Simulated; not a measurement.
# What LDA and CCSD(T) cost for C7H5N

C7H5N (SMILES N#Cc1ccccc1) has 13 atoms, and is taken here as neutral and with spin multiplicity 1. A run at the CCSD(T)/def2-TZVPP level (318 basis functions) needed 21 s, on one NVIDIA H100 GPU and 2 threads of an AMD EPYC 7R13 (Zen 3). Every run below took under a minute.

Neighbour distances: C–N 1.15 Å, C–C 1.38 to 1.43 Å, C–H 1.08 Å. Single points, run with an electronic-structure code. Each one ran with one NVIDIA H100 GPU and 2 threads of an AMD EPYC 7R13 (Zen 3).

| Method | Basis | Energy (hartree) | Correlation energy (hartree) | HOMO–LUMO gap (eV) | Dipole (D) | Wall time | Notes |
| --- | --- | --- | --- | --- | --- | --- | --- |
| LDA | def2-TZVPP (318 functions) | −321.68423 | – | 4.37 | – | 4.1 s |  |
| BLYP-D4 | def2-TZVPP (318 functions) | −324.52413 | – | 4.37 | – | 4.2 s |  |
| B97M-V | def2-TZVPP (318 functions) | −324.62083 | – | 4.75 | – | 9.5 s |  |
| r²SCAN-D4 | def2-TZVPP (318 functions) | −324.42494 | – | 4.70 | 4.69 | 6.5 s | also forces |
| HSE06-D4 | def2-TZVPP (318 functions) | −324.21138 | – | 5.48 | – | 14 s |  |
| PBE0-D4 | def2-TZVPP (318 functions) | −324.22987 | – | 6.24 | – | 7.0 s |  |
| r²SCANh-D4 | def2-TZVPP (318 functions) | −324.40773 | – | 5.40 | – | 8.0 s |  |
| B2PLYP | def2-TZVPP (318 functions) | −324.33821 | – | – | – | 8.5 s | 8 frozen orbitals |
| MP2 | def2-QZVPP (606 functions) | −323.91349 | −1.34865 | – | – | 10 s | 8 frozen orbitals |
| RPA@PBE | def2-TZVPP (318 functions) | −324.46145 | −1.97749 | – | – | 6.0 s | 8 frozen orbitals |
| CCSD(T) | def2-TZVPP (318 functions) | −323.90708 | −1.35508 | – | – | 21 s | 8 frozen orbitals |

No ratio to LDA/def2-TZVPP is drawn for the higher levels, because of different settings or a GPU on a shared host. A busy host probably lengthened the run of HSE06-D4/def2-TZVPP.

Neighbour distances at the start: C–N 1.17 Å, C–C 1.40 to 1.43 Å, C–H 1.10 Å. Geometry optimisations, computed with an electronic-structure code. Each one ran with 4 threads of an Arm Neoverse V2.

| Method | Basis | Energy (hartree) | Dipole (D) | Wall time |
| --- | --- | --- | --- | --- |
| LDA | def2-SVP (137 functions) | −321.32763 | 4.37 | 5.0 s |
| r²SCAN-D4 | def2-TZVP (278 functions) | −324.42297 | 4.72 | 32 s |
| B3LYP-D4 | def2-TZVP (278 functions) | −324.63596 | 4.70 | 38 s |

No ratio to LDA/def2-SVP is drawn for r²SCAN-D4/def2-TZVP or B3LYP-D4/def2-TZVP, since the runs differ in settings.

The CCSD(T)/def2-TZVPP run was launched with `dft run in.yaml --threads 2 --pin off --events-out ev --progress --plain --max-ram 22528MiB --backend cuda --devices 0, --max-vram 18GiB`.

Times are wall-clock times, each measured once on a host shared with other jobs, which makes it rough. Other jobs may have used the GPU too. The times of the program are those of a development build of December 2026. Unless noted, its times include a search for a lower state from other starts. The results hold for the settings shown, and need not be converged.
